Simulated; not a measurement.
# The cost of calculations on C3H4BNO

C3H4BNO (SMILES Bc1cnco1) has 10 atoms, and is taken here as neutral and with spin multiplicity 1. A run at the CCSD(T)/def2-SVP level (104 basis functions) finished in 9.3 s, on 2 threads of an Arm Neoverse V1.

Neighbour distances include: C–O 1.32 to 1.38 Å, C–N 1.30 to 1.36 Å, C–C 1.38 Å, B–C 1.52 Å. Single points, run with an electronic-structure code. Each run used 2 threads of an Arm Neoverse V1.

| Method | Basis | Energy (hartree) | Correlation energy (hartree) | Wall time | Notes |
| --- | --- | --- | --- | --- | --- |
| MP2 | def2-TZVPP (242 functions) | −270.99274 | −0.99058 | 5.7 s | 6 frozen orbitals |
| CCSD(T) | def2-SVP (104 functions) | −270.56312 | −0.87181 | 9.3 s | 6 frozen orbitals |

No ratio is drawn from the two times, since the runs differ in settings.

Another geometry was used too. Neighbour distances include: C–O 1.32 to 1.37 Å, C–N 1.30 to 1.35 Å, C–C 1.38 Å, B–C 1.52 Å. Single point, run with an electronic-structure code. Settings: def2-SVP (104 functions); no search from other starts. r²SCAN-D4 took 2.3 s on 2 threads of an Arm Neoverse V1. Result: energy −271.16094 hartree, HOMO–LUMO gap 4.13 eV.

The CCSD(T)/def2-SVP run was launched with `dft run input.yaml --threads 2 --pin off --max-ram 5220MiB --events-out events.jsonl --progress --plain --runs-dir runs`.

Each time is the wall time of a single run on a host shared with other jobs, which makes it rough. The times of the program are those of a development build of December 2026. Unless noted, its times include a search for a lower state from other starts. The results hold for the settings shown, and need not be converged.
